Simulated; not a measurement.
CHFS: results and run times by method

CHFS (SMILES FC=S) has 4 atoms, and is taken here as neutral and with spin multiplicity 3, which need not be its ground state. A run at the PBE0/def2-TZVPD level (132 basis functions) finished in 16 s, on 1 thread of an AMD EPYC (Zen 3). Every run below took under a minute.

Neighbour distances: C–S 1.59 Å, C–F 1.34 Å, C–H 1.09 Å. Single point, computed with an electronic-structure code. Settings: def2-TZVPD (132 functions); unrestricted. PBE0 took 16 s on 1 thread of an AMD EPYC (Zen 3). Result: energy −536.40646 hartree.

Another geometry was used too. Neighbour distances: C–S 1.60 Å, C–F 1.33 Å, C–H 1.09 Å. Single point, computed with an electronic-structure code. Settings: def2-SVP (51 functions); unrestricted; no search from other starts. r²SCAN-D4 took 4.8 s on 1 thread of an AMD EPYC (Zen 3). Result: energy −536.28580 hartree.

The PBE0/def2-TZVPD run was launched with:
    dft run input.yaml --threads 1 --pin off --max-ram 2610MiB --events-out events.jsonl --progress --plain --runs-dir runs

Times are wall-clock times, each measured once on a host shared with other jobs, which makes it rough. The times of the program are those of a development build of December 2026. Unless noted, its times include a search for a lower state from other starts. The results hold for the settings shown, and need not be converged.
